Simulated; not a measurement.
# How long does CCSD(T) take for C4H10Sn?

C4H10Sn has 15 atoms, and is taken here with a charge of +1 and with spin multiplicity 2. A run at the CCSD(T)/def2-TZVPP level (314 basis functions) took 28 s, on one NVIDIA H100 GPU and 2 threads of an AMD EPYC 7R13 (Zen 3). Every run below took under a minute.

Neighbour distances: Sn–C 2.21 Å, C–C 1.52 Å, C–H 1.09 to 1.10 Å. Single points, run with an electronic-structure code. Settings: unrestricted; core potential. Each run used one NVIDIA H100 GPU and 2 threads of an AMD EPYC 7R13 (Zen 3).

| Method | Basis | Energy (hartree) | Correlation energy (hartree) | Wall time | Notes |
| --- | --- | --- | --- | --- | --- |
| PBE-D4 | def2-TZVPP (314 functions) | −372.28317 | – | 4.3 s |  |
| r²SCAN-D4 | def2-TZVPP (314 functions) | −372.48276 | – | 5.5 s |  |
| B3LYP-D4 | def2-TZVPP (314 functions) | −372.60431 | – | 4.7 s |  |
| PBE0-D4 | def2-TZVPP (314 functions) | −372.31677 | – | 3.8 s |  |
| ωB97M-V | def2-TZVPP (314 functions) | −372.34851 | – | 8.6 s |  |
| B2PLYP | def2-TZVPP (314 functions) | −372.13386 | – | 12 s | 8 frozen orbitals |
| MP2 | def2-QZVPP (610 functions) | −371.67772 | −1.24539 | 9.5 s | 8 frozen orbitals |
| CCSD(T) | def2-TZVPP (314 functions) | −371.50053 | −1.07736 | 28 s | 8 frozen orbitals |

No ratio to PBE-D4/def2-TZVPP is drawn for the higher levels, because of different settings or searches for a lower state.

The CCSD(T)/def2-TZVPP run was launched with `dft run in.yaml --threads 2 --pin off --events-out ev --progress --plain --max-ram 20480MiB --backend cuda --devices 0, --max-vram 18GiB`.

Each time is the wall time of a single run on a host shared with other jobs, which makes it rough. Other jobs may have used the GPU too. The program was a development build of December 2026, and later builds may differ in speed. Unless noted, its times include a search for a lower state from other starts. The results hold for the settings shown, and need not be converged.
